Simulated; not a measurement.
Ge3Se3: results and run times by method

Ge3Se3 has 6 atoms, and is taken here with a charge of −1 and with spin multiplicity 2. A run at the PBE0-D4/def2-TZVPD level (333 basis functions) needed 43 s, on 4 threads of an Arm Neoverse V2.

Neighbour distances: Ge–Se 2.41 to 2.66 Å, Ge–Ge 2.91 Å. Single points, computed with an electronic-structure code. Settings: def2-TZVPD (333 functions); unrestricted; no search from other starts. Hardware for each run: 4 threads of an Arm Neoverse V2.

Method     Energy (hartree)  Wall time  Notes
PBE-D4     −13433.96601      18 s       started from an earlier run
r²SCAN-D4  −13435.89626      44 s       started from an earlier run
PBE0-D4    −13434.33506      43 s

No ratio to PBE-D4 is drawn for r²SCAN-D4 or PBE0-D4, because of different settings or a start from an earlier run. The highest filled level lies above zero in at least one run, where the extra charge is then held only by the finite basis.

The PBE0-D4 run was launched with:
    dft run in.yaml --threads 4 --pin off --events-out ev --progress --plain --max-ram 8704MiB

Each time is the wall time of a single run on a host shared with other jobs, which makes it rough. The times of the program are those of a development build of December 2026. The results hold for the settings shown, and need not be converged.
